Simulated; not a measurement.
# What HF and r²SCAN cost for CH4NaOSb

CH4NaOSb has 8 atoms, and is taken here as neutral and with spin multiplicity 1. A run at the r²SCAN-D4/def2-SVP level (89 basis functions) needed 7.9 s, on 1 thread of an AMD EPYC (Zen 3). Every run below took under ten seconds.

Neighbour distances include: Na–Sb 3.02 Å, Sb–O 2.00 Å, C–Sb 2.10 Å, Na–O 2.04 Å. Single points, computed with an electronic-structure code. Hardware for each run: 1 thread of an AMD EPYC (Zen 3).

| Method | Basis | Energy (hartree) | Wall time | Notes |
| --- | --- | --- | --- | --- |
| r²SCAN-D4 | def2-SVP (89 functions) | −518.01428 | 7.9 s | no search from other starts; core potential |
| HF | STO-3G (50 functions) | −6524.64062 | 2.7 s |  |

No ratio is drawn from the two times, since the runs differ in settings. A busy host probably lengthened the run of HF/STO-3G.

The r²SCAN-D4/def2-SVP run was launched with `dft run input.yaml --threads 1 --pin off --max-ram 2610MiB --events-out events.jsonl --progress --plain --runs-dir runs`.

Times are wall-clock times, each measured once on a shared host, where other jobs can slow it. The program was a development build of December 2026, and later builds may differ in speed. Unless noted, its times include a search for a lower state from other starts. The results hold for the settings shown, and need not be converged.
